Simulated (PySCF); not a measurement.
# C5H13NSi: results and run times by method

C5H13NSi (SMILES CN1CCC[SiH2]C1) has 20 atoms, and is taken here as neutral and with spin multiplicity 1. An NMR calculation at the PBE0/pcSseg-1 level (191 basis functions) took 34 s in PySCF, on 1 thread of an Intel Xeon Platinum 8175M (Skylake).

Neighbour distances include: Si–C 1.90 to 1.92 Å, C–N 1.44 to 1.46 Å, C–C 1.53 to 1.54 Å, Si–H 1.46 to 1.47 Å. NMR calculation, run with PySCF 2.14.0 (with in-house routines). Settings: pcSseg-1 (191 functions); density fitting. PBE0 took 34 s on 1 thread of an Intel Xeon Platinum 8175M (Skylake). Result: mean C shielding 153.0 ppm, mean H shielding 29.28 ppm, HOMO–LUMO gap 6.64 eV.

Another geometry was used too. Neighbour distances include: Si–C 1.90 Å, C–N 1.45 Å, C–C 1.53 Å, Si–H 1.47 Å. NMR calculation, run with PySCF 2.14.0 (with in-house routines). Settings: pcSseg-1 (191 functions); density fitting. PBE took 44 s on 1 thread of an Arm Neoverse V1. Result: mean C shielding 140.7 ppm, mean H shielding 29.36 ppm, HOMO–LUMO gap 5.16 eV.

Times are wall-clock times, each measured once on a shared host, where other jobs can slow it. The results hold for the settings shown, and need not be converged.
